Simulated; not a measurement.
# What PBE and HSE06 cost for Ga16N16H4

The system is a slab of composition Ga16N16H4. A run at the HSE06 level (36 atoms, 2×2×1 k mesh) took 2.0 min, on 8 threads of an Intel Xeon Platinum 8375C (Ice Lake).

Cell: 36 atoms, edges of 6.378, 5.185 and 25.206 Å, angles of 90°. Single points, computed with an electronic-structure code. Settings: no spin polarisation.

| Method | Basis | k mesh | Gap (eV) | Largest force (eV/Å) | Wall time | Hardware | Notes |
| --- | --- | --- | --- | --- | --- | --- | --- |
| PBE | PAW, 420 eV | 2×2×1 | 1.74 | – | 5.0 s | 8 threads, Intel Xeon Platinum 8375C (Ice Lake) |  |
| r²SCAN | PAW, 500 eV | 4×4×1 | 2.10 | 0.401 | 1.7 min | 8 threads, Arm Neoverse N1 | also forces |
| HSE06 | PAW, 420 eV | 2×2×1 | 2.92 | – | 2.0 min | 8 threads, Intel Xeon Platinum 8375C (Ice Lake) |  |

At the same numerical settings on the same kind of machine, HSE06 took about 24 times as long as PBE. No ratio to PBE is drawn for r²SCAN, since the runs differ in hardware and settings. The gap is 1.18 eV wider with HSE06 than with PBE.

The HSE06 run was launched with `dft run input.yaml --threads 8 --pin off --max-ram 15360MiB --backend cpu --events-out ev --progress --plain --runs-dir out`.

Times are wall-clock times, each measured once on a host shared with other jobs, which makes it rough. The program was a development build of December 2026, and later builds may differ in speed. Gaps lie between the cell's highest filled and lowest empty level on the k mesh. The results hold for the settings shown, and need not be converged.
